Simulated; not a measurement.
# What PBE and r²SCAN cost for HfVO3

The system is a crystal of composition HfVO3. A run at the r²SCAN level (10 atoms, 10×10×6 k mesh) took 10 min, on 1 thread of an AMD EPYC 9R45 (Zen 5).

Cell: 10 atoms, space group Cmcm, edges of 5.207, 5.207 and 6.925 Å, angles of 90°, 90° and 146.3°, 10.40 Å³ per atom. Single points with forces, stress, bands on a path, DOS, Bader charges, populations and fields on a grid, computed with an electronic-structure code. Settings: a 10×10×6 k mesh; spin-polarised. Hardware for each run: 1 thread of an AMD EPYC 9R45 (Zen 5).

| Method | Basis | Gap (eV) | Pressure (GPa) | Largest force (eV/Å) | Wall time | Notes |
| --- | --- | --- | --- | --- | --- | --- |
| PBE | PAW, 420 eV | none | 0.0 | 0.001 | 4.4 min | started from an earlier run |
| r²SCAN | PAW, 500 eV | none | −2.1 | 0.566 | 10 min |  |

No ratio is drawn from the two times, since the runs differ in settings.

The r²SCAN run was launched with `dft run input.yaml --threads 1 --pin off --max-ram 2560MiB --backend cpu --events-out ev --progress --plain --runs-dir out`.

Times are wall-clock times, each measured once on a shared host, where other jobs can slow it. The program was a development build of December 2026, and later builds may differ in speed. With spin, its times can include a search for a lower state. Some runs may not have reached the lowest state. Results belong to these settings; their convergence is not shown here.
